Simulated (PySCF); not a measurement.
# How long does PBE0 take for C6H7F?

C6H7F (SMILES C#CC(C)=C(C)F) has 14 atoms, and is taken here as neutral and with spin multiplicity 1. A run at the PBE0/def2-TZVP level (259 basis functions) took 41 s in PySCF, on 1 thread of an Intel Xeon at 2.5 GHz. Every run below took under a minute.

Neighbour distances: C–F 1.34 Å, C–C 1.21 to 1.50 Å, C–H 1.07 to 1.10 Å. Single points, run with PySCF 2.14.0 (with in-house routines). Settings: density fitting. Each one ran with 1 thread of an Intel Xeon at 2.5 GHz.
- OPBE (cc-pVDZ, 133 functions): 35 s; energy −332.48542 hartree, HOMO–LUMO gap 4.18 eV, dipole 0.65 D
- PBE0 (def2-TZVP, 259 functions; continuum solvent, chloroform): 41 s; energy −332.36175 hartree, HOMO–LUMO gap 6.11 eV, dipole 0.88 D

No ratio is drawn from the two times, since the runs differ in settings.

Times are wall-clock times, each measured once on a host shared with other jobs, which makes it rough. Results belong to these settings; their convergence is not shown here.
